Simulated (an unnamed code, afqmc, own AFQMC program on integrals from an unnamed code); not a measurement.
# The cost of calculations on BH4

BH4 has 5 atoms, and is taken here as neutral and with spin multiplicity 2. A run at the AFQMC/HF/cc-pVTZ level (86 basis functions) finished in afqmc, on one NVIDIA H100 GPU and 2 threads of an AMD EPYC 7R13 (Zen 3), building on an earlier run.

Neighbour distances: B–H 1.19 to 1.40 Å. No bond of normal length joins BH3 and H, which come within 0.83 Å. The geometry need not be a minimum. Single points, computed with the unnamed code.

| Method | Basis | Energy (hartree) | Correlation energy (hartree) | Wall time | Hardware | Notes |
| --- | --- | --- | --- | --- | --- | --- |
| PBE | cc-pVDZ (34 functions) | −27.02056 | – | 1.1 s | 1 thread, AMD EPYC 7R13 (Zen 3) | unrestricted |
| r²SCAN | cc-pVDZ (34 functions) | −27.05728 | – | 1.8 s | 1 thread, AMD EPYC 7R13 (Zen 3) | unrestricted |
| HF | cc-pVDZ (34 functions) | −26.84593 | – | 0.37 s | 1 thread, AMD EPYC 7R13 (Zen 3) | unrestricted |
| B3LYP | cc-pVDZ (34 functions) | −27.09162 | – | 0.55 s | 1 thread, AMD EPYC 7R13 (Zen 3) | unrestricted |
| HSE06 | cc-pVDZ (34 functions) | −27.03159 | – | 0.58 s | 1 thread, AMD EPYC 7R13 (Zen 3) | unrestricted |
| ωB97M-V | cc-pVDZ (34 functions) | −27.03550 | – | 2.6 s | 1 thread, AMD EPYC 7R13 (Zen 3) | unrestricted |
| B2PLYP | cc-pVDZ (34 functions) | −27.03515 | – | 0.70 s | 1 thread, AMD EPYC 7R13 (Zen 3) | 1 frozen orbital; unrestricted |
| MP2 | def2-SVPD (52 functions) | −26.93532 | −0.11698 | 3.3 s | 1 thread, Intel Xeon Platinum 8259CL (Cascade Lake) | no frozen orbitals; restricted open-shell; also forces |
| RPA@PBE | cc-pVDZ (34 functions) | −27.07114 | −0.23306 | 1.3 s | 1 thread, AMD EPYC 7R13 (Zen 3) | 1 frozen orbital; unrestricted |
| SC-NEVPT2(3,3) | cc-pVDZ (34 functions) | −26.94931 | – | 0.49 s | 1 thread, AMD EPYC 7R13 (Zen 3) | frozen core; restricted open-shell |
| CCSD(T) | cc-pVDZ (34 functions) | −26.97812 | −0.13219 | 0.73 s | 1 thread, AMD EPYC 7R13 (Zen 3) | 1 frozen orbital; unrestricted |
| CCSD(T) | cc-pVTZ (86 functions) | −27.01090 | −0.15395 | 2.7 s | 1 thread, AMD EPYC 7R13 (Zen 3) | 1 frozen orbital; unrestricted |
| CCSDT | 6-31G (17 functions) | −26.91235 | −0.08904 | 1.7 s | 1 thread, Intel Xeon Platinum 8259CL (Cascade Lake) | 1 frozen orbital; restricted open-shell; density fitting |
| CCSDT(Q) | cc-pVDZ (34 functions) | −26.97871 | −0.13278 | 4.3 s | 1 thread, AMD EPYC 7R13 (Zen 3) | 1 frozen orbital; unrestricted |
| CCSDTQ | cc-pVDZ (34 functions) | −26.97872 | −0.13279 | 7.0 s | 1 × NVIDIA H100 + 2 threads, AMD EPYC 7R13 (Zen 3) | 1 frozen orbital; unrestricted |
| full CI | cc-pVDZ (34 functions) | −26.97872 | – | 7.0 s | 1 × NVIDIA H100 + 2 threads, AMD EPYC 7R13 (Zen 3) | 1 frozen orbital; restricted open-shell |

No ratio to PBE/cc-pVDZ is drawn for the higher levels, because of different hardware or settings or searches for a lower state. CCSDTQ/cc-pVDZ lies 0.60 millihartree below CCSD(T)/cc-pVDZ.

The geometry is the same as above. Single point, computed with afqmc (an in-house AFQMC program). Settings: cc-pVTZ (86 functions); unrestricted; 7 correlated electrons; integrals made beforehand; AFQMC/HF (phaseless, with the HF trial state; statistical error 0.77 millihartree) on one NVIDIA H100 GPU and 2 threads of an AMD EPYC 7R13 (Zen 3). Result: energy −27.01038 hartree.

The AFQMC/HF/cc-pVTZ run was launched with `afqmc ham --method phaseless --trial hf --walkers 1900 --populations 20 --least-time 40 --time-step 0.005 --steps-per-block 20 --equilibration-blocks 112 --max-blocks 4000 --target-error 0.0008 --factor-cut 1e-05 --start spin_pure --seed 343 --taylor-order 6`.

Each time is the wall time of a single run on a host shared with other jobs, which makes it rough. Other jobs may have used the GPU too. The unnamed code was a development build of December 2026, and later builds may differ in speed. Unless noted, its times include a search for a lower state from other starts. The results hold for the settings shown, and need not be converged.
